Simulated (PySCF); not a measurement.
# What ωB97X-D and PBE0 cost for As4Se2S

As4Se2S has 7 atoms, and is taken here as neutral and with spin multiplicity 1. An NMR calculation at the PBE0/pcSseg-1 level (270 basis functions) took 2.7 min in PySCF, on 1 thread of an Arm Neoverse V1. Every run below took under five minutes.

Neighbour distances: As–Se 2.34 to 2.37 Å, As–As 2.47 to 2.48 Å, As–S 2.22 to 2.24 Å. NMR calculations, run with PySCF 2.14.0 (with in-house routines). Settings: pcSseg-1 (270 functions); density fitting. Each run used 1 thread of an Arm Neoverse V1.

| Method | HOMO–LUMO gap (eV) | Wall time | Notes |
| --- | --- | --- | --- |
| PBE0 | 4.46 | 2.7 min | also field gradients, a triplet excitation and fields on a grid |
| ωB97X-D | 7.75 | 3.1 min |  |

No ratio is drawn from the two times, since the runs differ in settings.

Times are wall-clock times, each measured once on a shared host, where other jobs can slow it. The results hold for the settings shown, and need not be converged.
